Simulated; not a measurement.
C4I2O4Ru at 3 levels of theory: results, times and hardware

C4I2O4Ru has 11 atoms, and is taken here as neutral and with spin multiplicity 1. A geometry optimisation at the PBE0-D4/def2-TZVP level (388 basis functions) finished in 4.1 min, on 4 threads of an Intel Xeon Platinum 8375C (Ice Lake). Every run below took under five minutes.

Neighbour distances at the start: I–I 2.94 Å, Ru–I 2.67 Å, Ru–C 1.89 to 1.95 Å, C–O 1.15 to 1.16 Å. Geometry optimisations, computed with an electronic-structure code. Settings: core potential.

Method   Basis                      Energy (hartree)  Dipole (D)  Wall time  Hardware
PBE-D4   def2-SVP (195 functions)   −1142.99439       2.72        36 s       4 threads, Intel Xeon at 2.7 GHz
HF       def2-SVP (195 functions)   −1138.03667       0.68        2.6 min    4 threads, Intel Xeon at 2.7 GHz
PBE0-D4  def2-TZVP (388 functions)  −1143.51660       1.46        4.1 min    4 threads, Intel Xeon Platinum 8375C (Ice Lake)

No ratio to PBE-D4/def2-SVP is drawn for PBE0-D4/def2-TZVP, since the runs differ in hardware and settings.

The PBE0-D4/def2-TZVP run was launched with:
    dft run input.yaml --threads 4 --pin off --max-ram 10240MiB --backend cpu --events-out ev --progress --plain --runs-dir out

Each time is the wall time of a single run on a shared host, where other jobs can slow it. The times of the program are those of a development build of December 2026. Unless noted, its times include a search for a lower state from other starts. Results belong to these settings; their convergence is not shown here.
